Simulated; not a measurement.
How long does RPA@PBE take for MnO2?

MnO2 has 3 atoms, and is taken here as neutral and with spin multiplicity 2. A run at the RPA@PBE/def2-TZVP level (107 basis functions) took 2.3 s, on 4 threads of an Arm Neoverse V1, building on an earlier run. Every run below took under a minute.

Neighbour distances: Mn–O 1.57 Å. Single points, run with an electronic-structure code. Settings: def2-TZVP (107 functions); unrestricted; no search from other starts; started from an earlier run. Each run used 4 threads of an Arm Neoverse V1.

Method        Energy (hartree)  Correlation energy (hartree)  Wall time  Notes
PBE-D4        −1301.12574       –                             2.4 s
r²SCAN-D4     −1301.38931       –                             6.0 s
HF            −1299.39195       –                             11 s
B3LYP-D4      −1301.48027       –                             3.4 s
CAM-B3LYP-D4  −1301.44850       –                             3.9 s
ωB97X-V       −1301.22790       –                             12 s
MP2           −1300.22880       −0.83684                      7.5 s      7 frozen orbitals
RPA@PBE       −1300.75042       −1.56938                      2.3 s      7 frozen orbitals

No ratio to PBE-D4 is drawn for the higher levels, because of a start from an earlier run. ⟨S²⟩ of the unrestricted determinant reaches 3.00, against 0.75 for a pure spin state.

The RPA@PBE run was launched with:
    dft run in.yaml --threads 4 --pin off --events-out ev --progress --plain --max-ram 3916MiB

Times are wall-clock times, each measured once on a host shared with other jobs, which makes it rough. The program was a development build of December 2026, and later builds may differ in speed. The results hold for the settings shown, and need not be converged.
